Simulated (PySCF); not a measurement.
# Timings for C5H6BrF: mPW1PW91 and PBE0

C5H6BrF (SMILES C=C(C)C(F)=CBr) has 13 atoms, and is taken here as neutral and with spin multiplicity 1. An NMR calculation at the PBE0/pcSseg-1 level (173 basis functions) took 25 s in PySCF, on 1 thread of an Arm Neoverse V1. Every run below took under a minute.

Neighbour distances: C–Br 1.87 Å, C–F 1.36 Å, C–C 1.34 to 1.50 Å, C–H 1.08 to 1.09 Å. NMR calculations with field gradients, computed with PySCF 2.14.0 (with in-house routines). Settings: density fitting. Each run used 1 thread of an Arm Neoverse V1.

| Method | Basis | Mean C shielding (ppm) | Mean H shielding (ppm) | HOMO–LUMO gap (eV) | Wall time |
| --- | --- | --- | --- | --- | --- |
| PBE0 | pcSseg-1 (173 functions) | 71.7 | 27.55 | 5.50 | 25 s |
| mPW1PW91 | pcSseg-0 (91 functions) | 74.3 | 29.11 | 5.61 | 17 s |

No ratio is drawn from the two times, since the runs differ in settings.

Each time is the wall time of a single run on a shared host, where other jobs can slow it. The results hold for the settings shown, and need not be converged.
